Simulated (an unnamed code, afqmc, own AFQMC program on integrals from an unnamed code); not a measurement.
# BNH2: results and run times by method

BNH2 has 4 atoms, and is taken here as neutral and with spin multiplicity 3, which need not be its ground state. A run at the CCSDT(Q)/cc-pVTZ level (88 basis functions) finished in 21 s in the unnamed code, on one NVIDIA H100 GPU and 2 threads of an AMD EPYC 7R13 (Zen 3).

Neighbour distances: B–N 1.37 Å, N–H 1.01 Å. Single points, run with the unnamed code.

| Method | Basis | Energy (hartree) | Correlation energy (hartree) | Wall time | Hardware | Notes |
| --- | --- | --- | --- | --- | --- | --- |
| BLYP | cc-pVTZ (88 functions) | −80.66853 | – | 9.0 s | 1 × NVIDIA H100 + 2 threads, AMD EPYC 7R13 (Zen 3) | unrestricted |
| PBE | cc-pVTZ (88 functions) | −80.58966 | – | 8.0 s | 1 × NVIDIA H100 + 2 threads, AMD EPYC 7R13 (Zen 3) | unrestricted |
| r²SCAN | cc-pVTZ (88 functions) | −80.65768 | – | 10 s | 1 × NVIDIA H100 + 2 threads, AMD EPYC 7R13 (Zen 3) | unrestricted |
| HF | cc-pVTZ (88 functions) | −80.23181 | – | 0.45 s | 1 thread, AMD EPYC 7R13 (Zen 3) | unrestricted |
| B3LYP | cc-pVTZ (88 functions) | −80.70311 | – | 13 s | 1 × NVIDIA H100 + 2 threads, AMD EPYC 7R13 (Zen 3) | unrestricted |
| PBE0 | cc-pVTZ (88 functions) | −80.59937 | – | 9.0 s | 1 × NVIDIA H100 + 2 threads, AMD EPYC 7R13 (Zen 3) | unrestricted |
| ωB97M-V | cc-pVTZ (88 functions) | −80.65479 | – | 9.0 s | 1 × NVIDIA H100 + 2 threads, AMD EPYC 7R13 (Zen 3) | unrestricted |
| B2PLYP | cc-pVTZ (88 functions) | −80.62641 | – | 5.5 s | 1 × NVIDIA H100 + 2 threads, AMD EPYC 7R13 (Zen 3) | 2 frozen orbitals; unrestricted |
| RPA@PBE | cc-pVTZ (88 functions) | −80.67178 | −0.45709 | 8.5 s | 1 × NVIDIA H100 + 2 threads, AMD EPYC 7R13 (Zen 3) | 2 frozen orbitals; unrestricted |
| CCSD(T) | cc-pVTZ (88 functions) | −80.52052 | −0.28871 | 15 s | 1 × NVIDIA H100 + 2 threads, AMD EPYC 7R13 (Zen 3) | 2 frozen orbitals; unrestricted |
| CCSD(T) | def2-QZVPP (174 functions) | −80.54358 | −0.30493 | 12 s | 4 threads, Arm Neoverse V1 | 2 frozen orbitals; unrestricted |
| CCSDT(Q) | cc-pVTZ (88 functions) | −80.52156 | −0.28975 | 21 s | 1 × NVIDIA H100 + 2 threads, AMD EPYC 7R13 (Zen 3) | 2 frozen orbitals; unrestricted |
| CCSDTQ | 6-31G (22 functions) | −80.32571 | −0.15219 | 31 s | 1 × NVIDIA H100 + 2 threads, AMD EPYC 7R13 (Zen 3) | 2 frozen orbitals; unrestricted |
| full CI | 6-31G (22 functions) | −80.32572 | – | 44 s | 1 × NVIDIA H100 + 2 threads, AMD EPYC 7R13 (Zen 3) | 2 frozen orbitals; restricted open-shell |

No ratio to PBE/cc-pVTZ is drawn for the higher levels, because of different hardware or settings or searches for a lower state. CCSDT(Q)/cc-pVTZ lies 1.04 millihartree below CCSD(T)/cc-pVTZ. A busy host probably lengthened several of these runs.

Neighbour distances: B–N 1.37 Å, N–H 1.01 Å. Single point, computed with afqmc (an in-house AFQMC program). Settings: cc-pVDZ (38 functions); unrestricted; 10 correlated electrons; integrals made beforehand. AFQMC/HF (phaseless, with the HF trial state; statistical error 3.20 millihartree) result: energy −80.44753 hartree.

Another geometry was used too. Neighbour distances: B–N 1.38 Å, N–H 0.99 to 1.02 Å. The geometry need not be a minimum. Single points, computed with the unnamed code. Settings: cc-pVDZ (38 functions). Hardware for each run: 1 thread of an Arm Neoverse V1.

| Method | Energy (hartree) | Correlation energy (hartree) | Wall time | Notes |
| --- | --- | --- | --- | --- |
| PBE | −80.56131 | – | 0.78 s | unrestricted |
| MP2 | −80.41737 | −0.21284 | 0.39 s | 2 frozen orbitals; restricted open-shell |
| SC-NEVPT2(6,6) | −80.41317 | – | 1.7 s | frozen core; restricted open-shell |

No ratio to PBE is drawn for MP2 or SC-NEVPT2(6,6), since the runs differ in settings.

The CCSDT(Q)/cc-pVTZ run was launched with `dft run in.yaml --threads 2 --pin off --events-out ev --progress --plain --max-ram 24576MiB --backend cuda --devices 0, --max-vram 18GiB`.

Each time is the wall time of a single run on a shared host, where other jobs can slow it. Other jobs may have used the GPU too. The times of the unnamed code are those of a development build of December 2026. Unless noted, its times include a search for a lower state from other starts. The results hold for the settings shown, and need not be converged.
